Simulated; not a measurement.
What r²SCAN and CCSD(T) cost for C6H9FSi

C6H9FSi (SMILES C=C(C=C=CC)[SiH2]F) has 17 atoms, and is taken here as neutral and with spin multiplicity 1. A run at the CCSD(T)/def2-SVP level (161 basis functions) took 40 s, on 4 threads of an Arm Neoverse V2. Every run below took under a minute.

Neighbour distances include: Si–F 1.64 Å, Si–C 1.88 Å, C–C 1.31 to 1.51 Å, Si–H 1.49 Å. Single points, computed with an electronic-structure code. Each run used 4 threads of an Arm Neoverse V2.

Method   Basis                       Energy (hartree)  Correlation energy (hartree)  Wall time  Notes
MP2      def2-TZVPP (385 functions)  −622.28642        −1.33257                      9.9 s      12 frozen orbitals
CCSD(T)  def2-SVP (161 functions)    −621.65182        −1.18808                      40 s       12 frozen orbitals

No cost ratio is given, since the runs differ in settings.

Another geometry was used too. Neighbour distances include: Si–F 1.61 Å, Si–C 1.89 Å, C–C 1.30 to 1.50 Å, Si–H 1.46 Å. Single point, run with an electronic-structure code. Settings: def2-SVP (161 functions); no search from other starts. r²SCAN-D4 took 1.8 s on 4 threads of an Arm Neoverse V2. Result: energy −622.81447 hartree.

The CCSD(T)/def2-SVP run was launched with:
    dft run input.yaml --threads 4 --pin off --max-ram 7830MiB --events-out events.jsonl --progress --plain --runs-dir runs

Each time is the wall time of a single run on a host shared with other jobs, which makes it rough. The program was a development build of December 2026, and later builds may differ in speed. Unless noted, its times include a search for a lower state from other starts. The results hold for the settings shown, and need not be converged.
